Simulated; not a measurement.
# CH9NOSi2: results and run times by method

CH9NOSi2 (SMILES OCN[SiH2][SiH3]) has 14 atoms, and is taken here as neutral and with spin multiplicity 1. A run at the CCSD(T)/def2-TZVPP level (303 basis functions) finished in 16 min, on 4 threads of an Arm Neoverse V1.

Neighbour distances include: Si–Si 2.35 Å, Si–N 1.72 Å, C–O 1.41 Å, C–N 1.43 Å. Single points, computed with an electronic-structure code. Hardware for each run: 4 threads of an Arm Neoverse V1.

| Method | Basis | Energy (hartree) | Correlation energy (hartree) | HOMO–LUMO gap (eV) | Dipole (D) | Wall time | Notes |
| --- | --- | --- | --- | --- | --- | --- | --- |
| LDA | def2-TZVPP (303 functions) | −748.85188 | – | 4.70 | – | 2.0 s |  |
| BLYP-D4 | def2-TZVPP (303 functions) | −752.52946 | – | 4.85 | – | 3.2 s |  |
| B97M-V | def2-TZVPP (303 functions) | −752.39615 | – | 5.28 | – | 15 s |  |
| r²SCAN-D4 | def2-TZVPP (303 functions) | −752.43106 | – | 5.35 | 0.83 | 7.5 s | also forces |
| HSE06-D4 | def2-TZVPP (303 functions) | −752.12355 | – | 6.19 | – | 5.5 s |  |
| PBE0-D4 | def2-TZVPP (303 functions) | −752.14661 | – | 6.97 | – | 5.0 s |  |
| ωB97X-V | def2-TZVPP (303 functions) | −752.43398 | – | 11.37 | – | 12 s |  |
| B2PLYP | def2-TZVPP (303 functions) | −752.19958 | – | – | – | 9.0 s | 13 frozen orbitals |
| MP2 | def2-QZVPP (581 functions) | −751.35669 | −0.94404 | – | – | 41 s | 13 frozen orbitals |
| RPA@PBE | def2-TZVPP (303 functions) | −751.82202 | −1.50439 | – | – | 8.5 s | 13 frozen orbitals |
| CCSD(T) | def2-TZVPP (303 functions) | −751.35995 | −0.97370 | – | – | 16 min | 13 frozen orbitals |

On like hardware and at like settings, B2PLYP/def2-TZVPP took about 4.5 times as long as LDA/def2-TZVPP, RPA@PBE/def2-TZVPP about 4.2 times and CCSD(T)/def2-TZVPP about 480 times. No ratio to LDA/def2-TZVPP is drawn for r²SCAN-D4/def2-TZVPP or MP2/def2-QZVPP, since the runs differ in settings.

The CCSD(T)/def2-TZVPP run was launched with `dft run in.yaml --threads 4 --pin off --events-out ev --progress --plain --max-ram 10444MiB`.

Times are wall-clock times, each measured once on a host shared with other jobs, which makes it rough. The program was a development build of December 2026, and later builds may differ in speed. Unless noted, its times include a search for a lower state from other starts. Results belong to these settings; their convergence is not shown here.
